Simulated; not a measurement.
# The cost of calculations on LiBeB3H4

LiBeB3H4 has 9 atoms, and is taken here as neutral and with spin multiplicity 1. A run at the r²SCAN-D4/def2-SVP level (80 basis functions) finished in 1.4 s, on 2 threads of an Arm Neoverse V2. Every run below took under ten seconds.

Neighbour distances include: B–B 1.58 to 1.68 Å, Be–B 1.86 to 1.87 Å, Li–B 2.13 to 2.18 Å, Li–Be 2.72 Å. Single points, computed with an electronic-structure code. Hardware for each run: 2 threads of an Arm Neoverse V2.

| Method | Basis | Energy (hartree) | Wall time | Notes |
| --- | --- | --- | --- | --- |
| r²SCAN-D4 | def2-SVP (80 functions) | −99.02404 | 1.4 s | no search from other starts |
| HF | STO-3G (29 functions) | −97.11446 | 0.10 s |  |

No ratio is drawn from the two times, since the runs differ in settings.

The r²SCAN-D4/def2-SVP run was launched with `dft run input.yaml --threads 2 --pin off --max-ram 4350MiB --events-out events.jsonl --progress --plain --runs-dir runs`.

Times are wall-clock times, each measured once on a host shared with other jobs, which makes it rough. The times of the program are those of a development build of December 2026. Unless noted, its times include a search for a lower state from other starts. The results hold for the settings shown, and need not be converged.
